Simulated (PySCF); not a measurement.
# CH7Cl2Ge2N at 2 levels of theory: results, times and hardware

CH7Cl2Ge2N (SMILES Cl[CH](Cl)[GeH2][NH][GeH3]) has 13 atoms, and is taken here as neutral and with spin multiplicity 1. A TDDFT calculation at the PBE0/def2-SVPD level (226 basis functions) took 55 s in PySCF, on 1 thread of an Arm Neoverse V1. Every run below took under a minute.

Neighbour distances include: Ge–N 1.80 to 1.83 Å, Ge–C 2.01 Å, C–Cl 1.77 Å, Ge–H 1.49 to 1.50 Å. TDDFT calculations with polarisability, computed with PySCF 2.14.0 (with in-house routines). Settings: density fitting. Hardware for each run: 1 thread of an Arm Neoverse V1.
- PBE0 (def2-SVPD, 226 functions; 6 singlets and 2 triplets): 55 s; lowest singlet excitation 5.67 eV, HOMO–LUMO gap 6.86 eV
- ωB97X (6-31G*, 142 functions; 6 singlets and 5 triplets; continuum solvent, water): 36 s; lowest singlet excitation 6.40 eV, HOMO–LUMO gap 11.49 eV

No ratio is drawn from the two times, since the runs differ in settings.

Each time is the wall time of a single run on a shared host, where other jobs can slow it. The results hold for the settings shown, and need not be converged.
